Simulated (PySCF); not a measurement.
C3H3N2: results and run times by method

C3H3N2 (SMILES [c-]1cnc[nH]1) has 8 atoms, and is taken here with a charge of −1 and with spin multiplicity 1. A run at the PBE0-D3(BJ)/ma-def2-TZVP level (193 basis functions) needed 7.0 s in PySCF, on 1 thread of an Arm Neoverse V1. Every run below took under a minute.

Neighbour distances: C–N 1.31 to 1.39 Å, C–C 1.40 Å, N–H 1.01 Å, C–H 1.09 Å. Single points, computed with PySCF 2.14.0 (with in-house routines). Settings: ma-def2-TZVP (193 functions); density fitting.

Method         Energy (hartree)  HOMO–LUMO gap (eV)  Wall time  Hardware
r²SCAN-D3(BJ)  −225.54887        2.77                27 s       1 thread, Arm Neoverse V1
PBE0-D3(BJ)    −225.41556        3.63                7.0 s      1 thread, Arm Neoverse V1
ωB97X-D3(BJ)   −225.75494        7.01                9.5 s      1 thread, Intel Xeon Platinum 8259CL (Cascade Lake)

No ratio to r²SCAN-D3(BJ) is drawn for PBE0-D3(BJ) or ωB97X-D3(BJ), since the runs differ in hardware or settings. The highest filled level lies above zero in at least one run, where the extra charge is then held only by the finite basis.

Times are wall-clock times, each measured once on a host shared with other jobs, which makes it rough. The results hold for the settings shown, and need not be converged.
